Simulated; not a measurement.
CH6NOS at 2 levels of theory: results, times and hardware

CH6NOS (SMILES [NH3+]COS) has 10 atoms, and is taken here with a charge of +1 and with spin multiplicity 1. A run at the r²SCAN-D4/def2-SVP level (90 basis functions) needed 1.3 s, on 1 thread of an Intel Xeon Platinum 8488C (Sapphire Rapids).

Neighbour distances include: S–O 1.71 Å, C–O 1.36 Å, C–N 1.53 Å, S–H 1.34 Å. Single points, run with an electronic-structure code. Hardware for each run: 1 thread of an Intel Xeon Platinum 8488C (Sapphire Rapids).

Method     Basis                    Energy (hartree)  Wall time  Notes
r²SCAN-D4  def2-SVP (90 functions)  −569.21074        1.3 s      no search from other starts
HF         STO-3G (30 functions)    −561.44846        0.16 s

No ratio is drawn from the two times, since the runs differ in settings.

The r²SCAN-D4/def2-SVP run was launched with:
    dft run input.yaml --threads 1 --pin off --max-ram 2610MiB --events-out events.jsonl --progress --plain --runs-dir runs

Each time is the wall time of a single run on a shared host, where other jobs can slow it. The program was a development build of December 2026, and later builds may differ in speed. Unless noted, its times include a search for a lower state from other starts. Results belong to these settings; their convergence is not shown here.
